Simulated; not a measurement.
# The cost of calculations on BeGa96N96

The system is a supercell of composition BeGa96N96 with a charge of +2 per cell. A run at the HSE06 level (193 atoms, 1×1×1 shifted k mesh) needed 3.8 min, on one NVIDIA GB200 GPU and 8 threads of an Arm Neoverse V2. Every run below took under five minutes.

Cell: 193 atoms, edges of 12.731, 16.538 and 10.371 Å, angles of 90°, 11.31 Å³ per atom. Single point with forces, populations and analysis of states, run with an electronic-structure code. Settings: plane waves to 420 eV with PAW; a 1×1×1 shifted k mesh; no spin polarisation; symmetry off. HSE06 took 3.8 min on one NVIDIA GB200 GPU and 8 threads of an Arm Neoverse V2. Result: gap 3.90 eV, largest force 0.214 eV/Å.

Another structure of this composition, at the start: 193 atoms, edges of 12.731, 12.731 and 15.557 Å, angles of 90°, 90° and 120°, 11.31 Å³ per atom. Relaxation of the atoms, run with an electronic-structure code. Further output: populations. Settings: plane waves to 420 eV with PAW; a 1×1×1 k mesh; no spin polarisation. PBEsol took 33 s on one NVIDIA H100 GPU and 4 threads of an AMD EPYC 7R13 (Zen 3). Result: gap 1.78 eV.

The HSE06 run was launched with `dft run in.yaml --threads 8 --pin off --max-ram 118750MiB --runs-dir r --events-out ev --progress --plain --backend cuda --devices 0, --max-vram 170GiB`.

Times are wall-clock times, each measured once on a shared host, where other jobs can slow it. Other jobs may have used the GPU too. The program was a development build of December 2026, and later builds may differ in speed. Gaps lie between the cell's highest filled and lowest empty level on the k mesh. The results hold for the settings shown, and need not be converged.
